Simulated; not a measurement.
# SiH2O at 13 levels of theory: results, times and hardware

SiH2O has 4 atoms, and is taken here as neutral and with spin multiplicity 3, which need not be its ground state. A run at the CCSDT(Q)/cc-pVTZ level (92 basis functions) needed 24 s, on one NVIDIA H100 GPU and 2 threads of an AMD EPYC 7R13 (Zen 3). Every run below took under a minute.

Neighbour distances: O–H 0.96 Å. No bond of normal length joins H2O and Si, which come within 2.10 Å. The geometry need not be a minimum. Single points, run with an electronic-structure code.

| Method | Basis | Energy (hartree) | Correlation energy (hartree) | Wall time | Hardware | Notes |
| --- | --- | --- | --- | --- | --- | --- |
| BLYP | cc-pVDZ (42 functions) | −365.76852 | – | 7.5 s | 1 thread, Arm Neoverse V1 | unrestricted |
| PBE | cc-pVDZ (42 functions) | −365.55285 | – | 7.0 s | 1 thread, Arm Neoverse V1 | unrestricted |
| r²SCAN | cc-pVDZ (42 functions) | −365.71723 | – | 14 s | 1 thread, Arm Neoverse V1 | unrestricted |
| HF | cc-pVDZ (42 functions) | −364.86243 | – | 1.3 s | 1 thread, Arm Neoverse V1 | unrestricted |
| B3LYP | cc-pVDZ (42 functions) | −365.80533 | – | 6.5 s | 1 thread, Arm Neoverse V1 | unrestricted |
| PBE0 | cc-pVDZ (42 functions) | −365.58301 | – | 2.4 s | 1 thread, Arm Neoverse V1 | unrestricted |
| ωB97M-V | cc-pVDZ (42 functions) | −365.73520 | – | 10 s | 1 thread, Arm Neoverse V1 | unrestricted |
| B2PLYP | cc-pVDZ (42 functions) | −365.59547 | – | 3.8 s | 1 thread, Arm Neoverse V1 | 6 frozen orbitals; unrestricted |
| MP2 | cc-pVDZ (42 functions) | −365.11463 | −0.25611 | 2.5 s | 1 thread, Arm Neoverse V1 | 6 frozen orbitals; restricted open-shell; also forces |
| RPA@PBE | cc-pVDZ (42 functions) | −365.27293 | −0.42966 | 9.5 s | 1 thread, Arm Neoverse V1 | 6 frozen orbitals; unrestricted |
| MRCISD+Q(4,4) | cc-pVDZ (42 functions) | −365.14621 | – | 2.9 s | 1 thread, Arm Neoverse V1 | frozen core; restricted open-shell |
| CCSD(T) | cc-pVDZ (42 functions) | −365.14717 | −0.28474 | 6.0 s | 1 thread, Arm Neoverse V1 | 6 frozen orbitals; unrestricted |
| CCSD(T) | cc-pVTZ (92 functions) | −365.25902 | −0.35927 | 49 s | 1 thread, AMD EPYC 7R13 (Zen 3) | 6 frozen orbitals; unrestricted |
| CCSDT(Q) | cc-pVDZ (42 functions) | −365.14835 | −0.28592 | 29 s | 1 thread, Arm Neoverse V1 | 6 frozen orbitals; unrestricted |
| CCSDT(Q) | cc-pVTZ (92 functions) | −365.26036 | −0.36061 | 24 s | 1 × NVIDIA H100 + 2 threads, AMD EPYC 7R13 (Zen 3) | 6 frozen orbitals; unrestricted |

No ratio to PBE/cc-pVDZ is drawn for the higher levels, because of different hardware or settings or searches for a lower state. CCSDT(Q)/cc-pVTZ lies 1.34 millihartree below CCSD(T)/cc-pVTZ.

The CCSDT(Q)/cc-pVTZ run was launched with `dft run in.yaml --threads 2 --pin off --events-out ev --progress --plain --max-ram 24576MiB --backend cuda --devices 0, --max-vram 18GiB`.

Each time is the wall time of a single run on a shared host, where other jobs can slow it. Other jobs may have used the GPU too. The times of the program are those of a development build of December 2026. Unless noted, its times include a search for a lower state from other starts. The results hold for the settings shown, and need not be converged.
